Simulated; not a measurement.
# How long does r²SCAN take for CH4ClF2MoNO?

CH4ClF2MoNO has 11 atoms, and is taken here as neutral and with spin multiplicity 3, which need not be its ground state. A run at the r²SCAN-D4/def2-SVP level (139 basis functions) finished in 12 s, on 2 threads of an Arm Neoverse V1.

Neighbour distances include: Mo–Cl 2.20 Å, Mo–F 1.85 Å, Mo–O 1.75 Å, Mo–N 1.74 Å. No bond of normal length joins CH3F and MoNHOClF, which come within 2.83 Å. Single points, computed with an electronic-structure code. Settings: unrestricted. Hardware for each run: 2 threads of an Arm Neoverse V1.

| Method | Basis | Energy (hartree) | Wall time | Notes |
| --- | --- | --- | --- | --- |
| r²SCAN-D4 | def2-SVP (139 functions) | −897.97791 | 12 s | no search from other starts; core potential |
| HF | STO-3G (65 functions) | −4753.97978 | 22 s |  |

No ratio is drawn from the two times, since the runs differ in settings. ⟨S²⟩ of the unrestricted determinant reaches 2.66, against 2.00 for a pure spin state.

The r²SCAN-D4/def2-SVP run was launched with `dft run input.yaml --threads 2 --pin off --max-ram 6090MiB --events-out events.jsonl --progress --plain --runs-dir runs`.

Each time is the wall time of a single run on a shared host, where other jobs can slow it. The program was a development build of December 2026, and later builds may differ in speed. Unless noted, its times include a search for a lower state from other starts. Results belong to these settings; their convergence is not shown here.
